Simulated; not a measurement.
# The cost of calculations on CH5AlNO

CH5AlNO (SMILES C=[N][AlH][OH2+]) has 9 atoms, and is taken here with a charge of +1 and with spin multiplicity 1. A run at the r²SCAN-D4/def2-SVP level (85 basis functions) took 1.1 s, on 2 threads of an Arm Neoverse V2. Every run below took under ten seconds.

Neighbour distances include: Al–O 1.82 Å, Al–N 1.77 Å, C–N 1.26 Å, Al–H 1.51 Å. Single points, run with an electronic-structure code. Each one ran with 2 threads of an Arm Neoverse V2.

| Method | Basis | Energy (hartree) | Wall time | Notes |
| --- | --- | --- | --- | --- |
| r²SCAN-D4 | def2-SVP (85 functions) | −412.95276 | 1.1 s | no search from other starts |
| HF | STO-3G (29 functions) | −406.78385 | 0.08 s |  |

No ratio is drawn from the two times, since the runs differ in settings.

The r²SCAN-D4/def2-SVP run was launched with `dft run input.yaml --threads 2 --pin off --max-ram 4350MiB --events-out events.jsonl --progress --plain --runs-dir runs`.

Times are wall-clock times, each measured once on a shared host, where other jobs can slow it. The program was a development build of December 2026, and later builds may differ in speed. Unless noted, its times include a search for a lower state from other starts. The results hold for the settings shown, and need not be converged.
